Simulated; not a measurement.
# How long does HSE06 take for GaSi30C32?

The system is a supercell of composition GaSi30C32. A run at the HSE06 level (63 atoms, 1×1×1 shifted k mesh) took 25 s, on one NVIDIA H100 GPU and 4 threads of an AMD EPYC 7R13 (Zen 3). Every run below took under a minute.

Cell: 63 atoms, edges of 8.714 Å, angles of 90°, 10.50 Å³ per atom. Single point with forces, populations and analysis of states, computed with an electronic-structure code. Settings: plane waves to 420 eV with PAW; a 1×1×1 shifted k mesh; spin-polarised; symmetry off. HSE06 took 25 s on one NVIDIA H100 GPU and 4 threads of an AMD EPYC 7R13 (Zen 3). Result: largest force 0.336 eV/Å.

At one k point in this cell, the results of HSE06 may be off.

Starting cell: 63 atoms, edges of 8.714 Å, angles of 90°, 10.50 Å³ per atom. Its atoms' positions may differ from those above. Relaxation of the atoms, computed with an electronic-structure code. Further output: populations. Settings: plane waves to 420 eV with PAW; a 1×1×1 shifted k mesh; spin-polarised; symmetry off. PBEsol took 9.4 s on one NVIDIA H100 GPU and 4 threads of an AMD EPYC 7R13 (Zen 3). Result: gap 0.66 eV, net moment 1.00 μB.

The HSE06 run was launched with `dft run in.yaml --threads 4 --pin off --max-ram 42750MiB --runs-dir r --events-out ev --progress --plain --backend cuda --devices 0, --max-vram 37GiB`.

Times are wall-clock times, each measured once on a shared host, where other jobs can slow it. Other jobs may have used the GPU too. The times of the program are those of a development build of December 2026. With spin, its times can include a search for a lower state. Gaps lie between the cell's highest filled and lowest empty level on the k mesh. The 1×1×1 mesh is coarse, and a denser one would cost more. Some runs may not have reached the lowest state. Results belong to these settings; their convergence is not shown here.
